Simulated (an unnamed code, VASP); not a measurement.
# Ga3AlAsP3: results and run times by method

The system is a periodic cell of composition Ga3AlAsP3. A run at the HSE06 level (64 atoms, 1×1×1 shifted k mesh) finished in 46 s in the unnamed code, on one NVIDIA H100 GPU and 4 threads of an AMD EPYC 7R13 (Zen 3).

Cell: 64 atoms, space group P1, edges of 10.999 Å, angles of 90°, 20.79 Å³ per atom. Single point with forces, populations and analysis of states, run with the unnamed code. Settings: plane waves to 420 eV with PAW; a 1×1×1 shifted k mesh; no spin polarisation; symmetry off. HSE06 took 46 s on one NVIDIA H100 GPU and 4 threads of an AMD EPYC 7R13 (Zen 3). Result: gap 2.71 eV, largest force 0.088 eV/Å.

The cell is the same as above. Single point with forces and stress, computed with VASP 6.6.1. Settings: plane waves to 500 eV with PAW (Al, As, Ga_d, P); a 1×1×1 shifted k mesh; no spin polarisation; symmetry off. PBEsol result: gap 1.87 eV, pressure 0.0 GPa, largest force 0.040 eV/Å.

The HSE06 run was launched with `dft run in.yaml --threads 4 --pin off --max-ram 61750MiB --runs-dir r --events-out ev --progress --plain --backend cuda --devices 0, --max-vram 37GiB`.

Each time is the wall time of a single run on a host shared with other jobs, which makes it rough. Other jobs may have used the GPU too. The unnamed code was a development build of December 2026, and later builds may differ in speed. Gaps are read on the k mesh, which can miss the band edges. Results belong to these settings; their convergence is not shown here.
